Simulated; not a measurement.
# Be10O10 at 3 levels of theory: results, times and hardware

Be10O10 has 20 atoms, and is taken here with a charge of −1 and with spin multiplicity 2. A run at the PBE0-D4/def2-SVP level (230 basis functions) took 16 s, on 4 threads of an Arm Neoverse V2. Every run below took under five minutes.

Neighbour distances: Be–O 1.42 to 1.65 Å, Be–Be 2.21 Å. Single points, computed with an electronic-structure code. Settings: unrestricted. Each run used 4 threads of an Arm Neoverse V2.

| Method | Basis | Energy (hartree) | Wall time | Notes |
| --- | --- | --- | --- | --- |
| PBE-D4 | def2-SVP (230 functions) | −899.25757 | 11 s | no search from other starts; started from an earlier run |
| PBE0-D4 | def2-SVP (230 functions) | −899.26684 | 16 s | no search from other starts |
| r²SCAN0 | def2-mTZVP (350 functions) | −900.79733 | 4.3 min |  |

No ratio to PBE-D4/def2-SVP is drawn for PBE0-D4/def2-SVP or r²SCAN0/def2-mTZVP, since the runs differ in settings. The highest filled level lies above zero in at least one run, where the extra charge is then held only by the finite basis.

The PBE0-D4/def2-SVP run was launched with `dft run in.yaml --threads 4 --pin off --events-out ev --progress --plain --max-ram 6963MiB`.

Each time is the wall time of a single run on a shared host, where other jobs can slow it. The times of the program are those of a development build of December 2026. Unless noted, its times include a search for a lower state from other starts. The results hold for the settings shown, and need not be converged.
